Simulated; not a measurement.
# Si8H8 at 3 levels of theory: results, times and hardware

Si8H8 has 16 atoms, and is taken here with a charge of +1 and with spin multiplicity 2. A run at the PBE0-D4/def2-TZVP level (344 basis functions) needed 70 s, on 4 threads of an Arm Neoverse V1, building on an earlier run. Every run below took under five minutes.

Neighbour distances: Si–Si 2.30 to 2.65 Å, Si–H 1.50 to 1.51 Å. Single points, run with an electronic-structure code. Settings: def2-TZVP (344 functions); unrestricted; no search from other starts; started from an earlier run. Hardware for each run: 4 threads of an Arm Neoverse V1.

| Method | Energy (hartree) | Wall time | Notes |
| --- | --- | --- | --- |
| PBE-D4 | −2319.40273 | 21 s | also forces |
| r²SCAN-D4 | −2320.34916 | 48 s |  |
| PBE0-D4 | −2319.61440 | 70 s |  |

No ratio to PBE-D4 is drawn for r²SCAN-D4 or PBE0-D4, since the runs differ in settings.

The PBE0-D4 run was launched with `dft run in.yaml --threads 4 --pin off --events-out ev --progress --plain --max-ram 6963MiB`.

Each time is the wall time of a single run on a shared host, where other jobs can slow it. The times of the program are those of a development build of December 2026. Results belong to these settings; their convergence is not shown here.
